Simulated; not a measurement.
# In32P32N: results and run times by method

The system is a supercell of composition In32P32N. A run at the HSE06 level (65 atoms, 1×1×1 shifted k mesh) finished in 1.9 min, on one NVIDIA H100 GPU and 4 threads of an AMD EPYC 7R13 (Zen 3).

Cell: 65 atoms, edges of 11.756 Å, angles of 90°, 25.00 Å³ per atom. Single points with forces, populations and analysis of states, computed with an electronic-structure code. Settings: a 1×1×1 shifted k mesh; spin-polarised; symmetry off. Each run used one NVIDIA H100 GPU and 4 threads of an AMD EPYC 7R13 (Zen 3).

| Method | Basis | Gap (eV) | Largest force (eV/Å) | Net moment (μB) | Wall time |
| --- | --- | --- | --- | --- | --- |
| r²SCAN | PAW, 500 eV | 0.82 | 0.201 | 3.00 | 16 s |
| HSE06 | PAW, 420 eV | 1.28 | 0.363 | 3.00 | 1.9 min |

No ratio is drawn from the two times, since the runs differ in settings.

The HSE06 run was launched with `dft run in.yaml --threads 4 --pin off --max-ram 42750MiB --runs-dir r --events-out ev --progress --plain --backend cuda --devices 0, --max-vram 37GiB`.

Times are wall-clock times, each measured once on a host shared with other jobs, which makes it rough. Other jobs may have used the GPU too. The times of the program are those of a development build of December 2026. With spin, its times can include a search for a lower state. Gaps lie between the cell's highest filled and lowest empty level on the k mesh. Results belong to these settings; their convergence is not shown here.
